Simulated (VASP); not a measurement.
# CmP at 2 levels of theory: results, times and hardware

The system is a crystal of composition CmP. A run at the r²SCAN level (4 atoms, 8×8×6 k mesh) needed 77 min in VASP, with 1 MPI rank on an Intel Xeon.

Cell: 4 atoms, space group P4_2/mmc, edges of 4.097, 4.097 and 7.390 Å, angles of 90°, 31.01 Å³ per atom. Single points with forces and stress, computed with VASP 6.6.1. Settings: an 8×8×6 k mesh. Each run used 1 MPI rank on an Intel Xeon.

| Method | Basis | Gap (eV) | Pressure (GPa) | Net moment (μB) | Wall time | Notes |
| --- | --- | --- | --- | --- | --- | --- |
| PBE | PAW (Cm, P), 500 eV | none | −6.6 | – | 6.6 min | no spin polarisation |
| r²SCAN | PAW (Cm, P), 800 eV | none | −0.1 | 14.00 | 77 min | spin-polarised; also populations and fields on a grid |

No ratio is drawn from the two times, since the runs differ in settings. The time of r²SCAN includes a first step with PBE, which took 47 min.

Each step of the r²SCAN run was launched with `mpirun -np 1 vasp_std > vasp.out`.

Each time is the wall time of a single run on a host shared with other jobs, which makes it rough. Some runs may not have reached the lowest state. Results belong to these settings; their convergence is not shown here.
